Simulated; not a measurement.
# What PBE and PBE0 cost for Ge2Br4

Ge2Br4 has 6 atoms, and is taken here as neutral and with spin multiplicity 3, which need not be its ground state. A run at the PBE0-D4/def2-SVP level (192 basis functions) finished in 27 s, on 4 threads of an Arm Neoverse V2.

Neighbour distances: Ge–Br 2.37 to 2.66 Å. Single points, computed with an electronic-structure code. Settings: def2-SVP (192 functions); unrestricted; no search from other starts. Each one ran with 4 threads of an Arm Neoverse V2.
- PBE-D4 (started from an earlier run): 9.0 s; energy −14446.79814 hartree
- r²SCAN-D4 (started from an earlier run): 19 s; energy −14448.90658 hartree
- PBE0-D4: 27 s; energy −14447.23733 hartree

No ratio to PBE-D4 is drawn for r²SCAN-D4 or PBE0-D4, because of different settings or a start from an earlier run.

The PBE0-D4 run was launched with `dft run in.yaml --threads 4 --pin off --events-out ev --progress --plain --max-ram 4787MiB`.

Times are wall-clock times, each measured once on a host shared with other jobs, which makes it rough. The times of the program are those of a development build of December 2026. Results belong to these settings; their convergence is not shown here.
